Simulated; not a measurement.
Timings for CH3OSSi: PBE, CCSD(T) and more

CH3OSSi has 7 atoms, and is taken here with a charge of −1 and with spin multiplicity 1. A run at the CCSD(T)/def2-TZVPPD level (227 basis functions) took 1.8 min, on 2 threads of an Arm Neoverse V2. Every run below took under five minutes.

Neighbour distances include: S–O 1.64 Å, Si–O 1.75 Å, Si–C 1.75 Å, S–H 1.35 Å. Single points, computed with an electronic-structure code. Settings: def2-TZVPPD (227 functions). Hardware for each run: 2 threads of an Arm Neoverse V2.

Method     Energy (hartree)  Correlation energy (hartree)  HOMO–LUMO gap (eV)  Wall time  Notes
PBE-D4     −802.45192        –                             –                   2.9 s
r²SCAN-D4  −802.77586        –                             –                   6.5 s
B3LYP-D4   −802.94460        –                             –                   4.1 s
PBE0-D4    −802.50321        –                             3.98                4.0 s
ωB97M-V    −802.81115        –                             –                   14 s
CCSD(T)    −801.75832        −0.78282                      –                   1.8 min    12 frozen orbitals

On like hardware and at like settings, r²SCAN-D4 took about 2.3 times as long as PBE-D4, ωB97M-V about 4.7 times and CCSD(T) about 38 times.

The CCSD(T) run was launched with:
    dft run in.yaml --threads 2 --pin off --events-out ev --progress --plain --max-ram 4352MiB

Each time is the wall time of a single run on a host shared with other jobs, which makes it rough. The times of the program are those of a development build of December 2026. Unless noted, its times include a search for a lower state from other starts. Results belong to these settings; their convergence is not shown here.
